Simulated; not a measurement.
# CH3CuOS: results and run times by method

CH3CuOS (SMILES OC=[S+][CuH-]) has 7 atoms, and is taken here as neutral and with spin multiplicity 1. A run at the r²SCAN-D4/def2-SVP level (92 basis functions) finished in 1.4 s, on 2 threads of an Intel Xeon 6975P-C (Granite Rapids). Every run below took under ten seconds.

Neighbour distances include: Cu–S 2.30 Å, C–S 1.64 Å, C–O 1.33 Å, Cu–H 1.47 Å. Single points, run with an electronic-structure code. Each run used 2 threads of an Intel Xeon 6975P-C (Granite Rapids).

| Method | Basis | Energy (hartree) | HOMO–LUMO gap (eV) | Wall time | Notes |
| --- | --- | --- | --- | --- | --- |
| r²SCAN-D4 | def2-SVP (92 functions) | −2153.27184 | 1.20 | 1.4 s | no search from other starts |
| HF | STO-3G (40 functions) | −2126.33733 | – | 0.97 s |  |

No ratio is drawn from the two times, since the runs differ in settings.

The r²SCAN-D4/def2-SVP run was launched with `dft run input.yaml --threads 2 --pin off --max-ram 4350MiB --events-out events.jsonl --progress --plain --runs-dir runs`.

Times are wall-clock times, each measured once on a host shared with other jobs, which makes it rough. The program was a development build of December 2026, and later builds may differ in speed. Unless noted, its times include a search for a lower state from other starts. Results belong to these settings; their convergence is not shown here.
